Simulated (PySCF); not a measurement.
# What PBE and B3LYP cost for C14H14N2O

C14H14N2O (SMILES Cc1cc(C)cc(N=Nc2ccc(O)cc2)c1) has 31 atoms, and is taken here as neutral and with spin multiplicity 1. An NMR calculation at the B3LYP/pcSseg-1 level (359 basis functions) needed 4.3 min in PySCF, on 1 thread of an AMD EPYC 9R14 (Zen 4). Every run below took under ten minutes.

Neighbour distances include: N–N 1.27 Å, C–O 1.36 Å, C–N 1.38 Å, C–C 1.38 to 1.50 Å. NMR calculations, computed with PySCF 2.14.0 (with in-house routines). Settings: pcSseg-1 (359 functions); density fitting. Hardware for each run: 1 thread of an AMD EPYC 9R14 (Zen 4).

| Method | Mean C shielding (ppm) | Mean H shielding (ppm) | HOMO–LUMO gap (eV) | Wall time |
| --- | --- | --- | --- | --- |
| PBE | 62.6 | 26.50 | 1.82 | 5.7 min |
| B3LYP | 59.3 | 26.66 | 3.48 | 4.3 min |
| PBE0 | 65.2 | 26.46 | 3.84 | 7.2 min |

No ratio to PBE is drawn for B3LYP or PBE0, because of possibly different loads on the hosts. A busy host probably lengthened the runs of PBE, B3LYP and PBE0.

Each time is the wall time of a single run on a shared host, where other jobs can slow it. The results hold for the settings shown, and need not be converged.
